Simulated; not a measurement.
What HF and r²SCAN cost for C3H6AgB

C3H6AgB (SMILES C=C(C)[BH][Ag]) has 11 atoms, and is taken here as neutral and with spin multiplicity 1. A run at the r²SCAN-D4/def2-SVP level (117 basis functions) needed 2.8 s, on 2 threads of an Arm Neoverse V1. Every run below took under ten seconds.

Neighbour distances include: Ag–B 2.14 Å, C–C 1.34 to 1.51 Å, B–C 1.57 Å, C–H 1.08 to 1.09 Å. Single points, run with an electronic-structure code. Hardware for each run: 2 threads of an Arm Neoverse V1.

Method     Basis                     Energy (hartree)  Wall time  Notes
r²SCAN-D4  def2-SVP (117 functions)  −289.53073        2.8 s      no search from other starts; core potential
HF         STO-3G (53 functions)     −5286.52063       1.1 s

No cost ratio is given, since the runs differ in settings.

The r²SCAN-D4/def2-SVP run was launched with:
    dft run input.yaml --threads 2 --pin off --max-ram 4350MiB --events-out events.jsonl --progress --plain --runs-dir runs

Each time is the wall time of a single run on a shared host, where other jobs can slow it. The program was a development build of December 2026, and later builds may differ in speed. Unless noted, its times include a search for a lower state from other starts. Results belong to these settings; their convergence is not shown here.
